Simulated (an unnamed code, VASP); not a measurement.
ScGaS3 at 2 levels of theory: results, times and hardware

The system is a crystal of composition ScGaS3. A relaxation of cell and atoms at the r²SCAN+rVV10 level (5 atoms, 6×6×6 k mesh) took 10 min in VASP, with 1 MPI rank on an AMD EPYC (Zen 5).

Starting cell: 5 atoms, space group Pm-3m, edges of 4.599 Å, angles of 90°, 19.45 Å³ per atom. Relaxation of cell and atoms, computed with VASP 6.6.1. Settings: plane waves to 550 eV with PAW (Ga_d, S, Sc_sv); a 6×6×6 k mesh; no spin polarisation. r²SCAN+rVV10 took 10 min with 1 MPI rank on an AMD EPYC (Zen 5). Result: relaxed volume 19.70 Å³/atom, no gap.

The time of r²SCAN+rVV10 includes a first relaxation with PBE, which took 2.7 min.

Starting cell: 5 atoms, space group Pm-3m, edges of 4.919 Å, angles of 90°, 23.81 Å³ per atom. Relaxation of cell and atoms, computed with the unnamed code. Further output: fields on a grid. Settings: plane waves to 420 eV with PAW; a 4×4×4 k mesh; no spin polarisation; PBEsol. Result: relaxed volume 19.45 Å³/atom, no gap.

Each step of the r²SCAN+rVV10 run was launched with:
    mpirun -np 1 vasp_std > vasp.out

Each time is the wall time of a single run on a shared host, where other jobs can slow it. The unnamed code was a development build of December 2026. The results hold for the settings shown, and need not be converged.
